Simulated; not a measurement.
# What r²SCAN and CCSD(T) cost for C2H8GeOSi

C2H8GeOSi (SMILES [SiH3]C1O[CH]1[GeH3]) has 13 atoms, and is taken here as neutral and with spin multiplicity 1. A run at the CCSD(T)/def2-SVP level (132 basis functions) took 47 s, on 2 threads of an AMD EPYC 7R43 (Zen 3). Every run below took under a minute.

Neighbour distances include: Ge–C 1.96 Å, Si–C 1.89 Å, C–O 1.41 to 1.42 Å, C–C 1.48 Å. Single points, run with an electronic-structure code. Each one ran with 2 threads of an AMD EPYC 7R43 (Zen 3).
- MP2 (def2-TZVPP, 295 functions; 17 frozen orbitals): 23 s; energy −2520.51259 hartree, correlation energy −0.95808 hartree
- CCSD(T) (def2-SVP, 132 functions; 17 frozen orbitals): 47 s; energy −2519.87778 hartree, correlation energy −0.87015 hartree

No ratio is drawn from the two times, since the runs differ in settings.

Another geometry was used too. Neighbour distances include: Ge–C 1.96 Å, Si–C 1.89 Å, C–O 1.40 to 1.41 Å, C–C 1.47 Å. Single point, run with an electronic-structure code. Settings: def2-SVP (132 functions); no search from other starts. r²SCAN-D4 took 4.2 s on 2 threads of an AMD EPYC 7R43 (Zen 3). Result: energy −2522.08103 hartree, HOMO–LUMO gap 6.63 eV.

The CCSD(T)/def2-SVP run was launched with `dft run input.yaml --threads 2 --pin off --max-ram 5220MiB --events-out events.jsonl --progress --plain --runs-dir runs`.

Times are wall-clock times, each measured once on a shared host, where other jobs can slow it. The program was a development build of December 2026, and later builds may differ in speed. Unless noted, its times include a search for a lower state from other starts. Results belong to these settings; their convergence is not shown here.
